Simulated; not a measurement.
# GaBHS at 9 levels of theory: results, times and hardware

GaBHS has 4 atoms, and is taken here with a charge of +1 and with spin multiplicity 5, which need not be its ground state. A run at the RPA@PBE/cc-pVDZ level (64 basis functions) took 7.5 s, on 1 thread of an AMD EPYC 7B13 (Zen 3). Every run below took under ten seconds.

Neighbour distances: Ga–S 2.36 Å, Ga–B 2.36 Å, B–S 1.70 Å, Ga–H 1.60 Å. Single points, run with an electronic-structure code. Settings: cc-pVDZ (64 functions); unrestricted. Each run used 1 thread of an AMD EPYC 7B13 (Zen 3).

| Method | Energy (hartree) | Correlation energy (hartree) | Wall time | Notes |
| --- | --- | --- | --- | --- |
| PBE | −2347.44704 | – | 3.5 s |  |
| r²SCAN | −2347.90052 | – | 7.5 s | also forces |
| HF | −2345.57167 | – | 5.5 s |  |
| B3LYP | −2348.01127 | – | 4.1 s |  |
| CAM-B3LYP | −2348.04134 | – | 6.5 s |  |
| PBE0 | −2347.52085 | – | 6.5 s | also forces |
| B2PLYP | −2347.35600 | – | 7.0 s | 20 frozen orbitals |
| MP2 | −2345.76995 | −0.19827 | 2.3 s | 15 frozen orbitals; no search from other starts |
| RPA@PBE | −2345.91464 | −0.39645 | 7.5 s | 20 frozen orbitals |

No ratio to PBE is drawn for the higher levels, because of different settings or searches for a lower state.

The RPA@PBE run was launched with `dft run in.yaml --threads 1 --pin off --events-out ev --progress --plain --max-ram 2393MiB`.

Times are wall-clock times, each measured once on a shared host, where other jobs can slow it. The times of the program are those of a development build of December 2026. Unless noted, its times include a search for a lower state from other starts. The results hold for the settings shown, and need not be converged.
